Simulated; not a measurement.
# AlSiHOClF at 11 levels of theory: results, times and hardware

AlSiHOClF (SMILES F[Si]1(Cl)[O][AlH]1) has 6 atoms, and is taken here as neutral and with spin multiplicity 1. A run at the CCSD(T)/def2-TZVPP level (202 basis functions) finished in 49 s, on 2 threads of an Intel Xeon Platinum 8488C (Sapphire Rapids).

Neighbour distances include: Si–Cl 2.04 Å, Al–Si 2.26 Å, Si–F 1.59 Å, Si–O 1.65 Å. Single points, computed with an electronic-structure code. Each one ran with 2 threads of an Intel Xeon Platinum 8488C (Sapphire Rapids).

| Method | Basis | Energy (hartree) | Correlation energy (hartree) | HOMO–LUMO gap (eV) | Dipole (D) | Wall time | Notes |
| --- | --- | --- | --- | --- | --- | --- | --- |
| LDA | def2-TZVPP (202 functions) | −1163.21585 | – | 3.07 | – | 1.1 s |  |
| revPBE-D4 | def2-TZVPP (202 functions) | −1167.81744 | – | 3.19 | – | 1.8 s |  |
| B97M-V | def2-TZVPP (202 functions) | −1167.75769 | – | 3.51 | – | 5.5 s |  |
| r²SCAN-D4 | def2-TZVPP (202 functions) | −1167.90970 | – | 3.60 | 3.16 | 3.7 s | also forces |
| BHLYP-D4 | def2-TZVPP (202 functions) | −1168.00206 | – | 6.77 | – | 2.8 s |  |
| HSE06-D4 | def2-TZVPP (202 functions) | −1167.47873 | – | 4.22 | – | 3.1 s |  |
| PBE0-D4 | def2-TZVPP (202 functions) | −1167.50605 | – | 4.99 | – | 2.6 s |  |
| PBE-QIDH | def2-TZVPP (202 functions) | −1167.22355 | – | – | – | 4.8 s | 17 frozen orbitals |
| MP2 | def2-QZVPP (354 functions) | −1166.47414 | −0.93073 | – | – | 14 s | 17 frozen orbitals |
| RPA@PBE | def2-TZVPP (202 functions) | −1166.78030 | −1.34540 | – | – | 4.0 s | 17 frozen orbitals |
| CCSD(T) | def2-TZVPP (202 functions) | −1166.41808 | −0.91255 | – | – | 49 s | 17 frozen orbitals |

With matching settings and hardware, PBE-QIDH/def2-TZVPP took about 4.2 times as long as LDA/def2-TZVPP, RPA@PBE/def2-TZVPP about 3.4 times and CCSD(T)/def2-TZVPP about 43 times. No ratio to LDA/def2-TZVPP is drawn for r²SCAN-D4/def2-TZVPP or MP2/def2-QZVPP, since the runs differ in settings.

The CCSD(T)/def2-TZVPP run was launched with `dft run in.yaml --threads 2 --pin off --events-out ev --progress --plain --max-ram 4352MiB`.

Times are wall-clock times, each measured once on a shared host, where other jobs can slow it. The program was a development build of December 2026, and later builds may differ in speed. Unless noted, its times include a search for a lower state from other starts. The results hold for the settings shown, and need not be converged.
